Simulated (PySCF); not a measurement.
# C6H5O2 at 3 levels of theory: results, times and hardware

C6H5O2 (SMILES Oc1[c-]ccc(O)c1) has 13 atoms, and is taken here with a charge of −1 and with spin multiplicity 1. A run at the ωB97X-D3(BJ)/ma-def2-TZVP level (310 basis functions) took 25 s in PySCF, on 1 thread of an Arm Neoverse V2. Every run below took under a minute.

Neighbour distances: C–O 1.38 Å, C–C 1.39 to 1.41 Å, O–H 0.96 to 0.97 Å, C–H 1.09 to 1.10 Å. Single points, run with PySCF 2.14.0 (with in-house routines). Settings: density fitting. Each run used 1 thread of an Arm Neoverse V2.
- BP86-D3(BJ) (ma-def2-TZVP, 310 functions): 42 s; energy −382.24284 hartree, HOMO–LUMO gap 1.89 eV
- B3LYP-D3(BJ) (def2-SV(P), 122 functions; continuum solvent, ethanol): 4.2 s; energy −381.85973 hartree, HOMO–LUMO gap 5.00 eV
- ωB97X-D3(BJ) (ma-def2-TZVP, 310 functions): 25 s; energy −382.34168 hartree, HOMO–LUMO gap 6.51 eV

With matching settings and hardware, ωB97X-D3(BJ)/ma-def2-TZVP took about 0.59 times as long as BP86-D3(BJ)/ma-def2-TZVP. A ratio under one can come from fewer iterations or a quieter host. No ratio to BP86-D3(BJ)/ma-def2-TZVP is drawn for B3LYP-D3(BJ)/def2-SV(P), since the runs differ in settings. The highest filled level lies above zero in at least one run, where the extra charge is then held only by the finite basis.

Each time is the wall time of a single run on a shared host, where other jobs can slow it. The results hold for the settings shown, and need not be converged.
